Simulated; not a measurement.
Timings for CH3LiO2: PBE0 and CCSD(T)

CH3LiO2 has 7 atoms, and is taken here as neutral and with spin multiplicity 1. A run at the CCSD(T)/def2-TZVPP level (154 basis functions) finished in 36 s, on 1 thread of an Arm Neoverse V2. Every run below took under a minute.

Neighbour distances include: C–O 1.28 Å, Li–O 1.87 Å, Li–C 2.10 Å, C–H 1.13 Å. No bond of normal length joins CHLiO2 and H2, which come within 2.07 Å. Single points, computed with an electronic-structure code. Hardware for each run: 1 thread of an Arm Neoverse V2.

Method   Basis                       Energy (hartree)  Correlation energy (hartree)  HOMO–LUMO gap (eV)  Dipole (D)  Wall time  Notes
PBE0     def2-TZVPD (161 functions)  −197.78624        –                             7.31                4.33        4.5 s      also forces
CCSD(T)  def2-TZVPP (154 functions)  −197.65918        −0.73895                      –                   –           36 s       3 frozen orbitals

No cost ratio is given, since the runs differ in settings.

The CCSD(T)/def2-TZVPP run was launched with:
    dft run input.yaml --threads 1 --pin off --max-ram 2610MiB --events-out events.jsonl --progress --plain --runs-dir runs

Times are wall-clock times, each measured once on a shared host, where other jobs can slow it. The program was a development build of December 2026, and later builds may differ in speed. Unless noted, its times include a search for a lower state from other starts. Results belong to these settings; their convergence is not shown here.
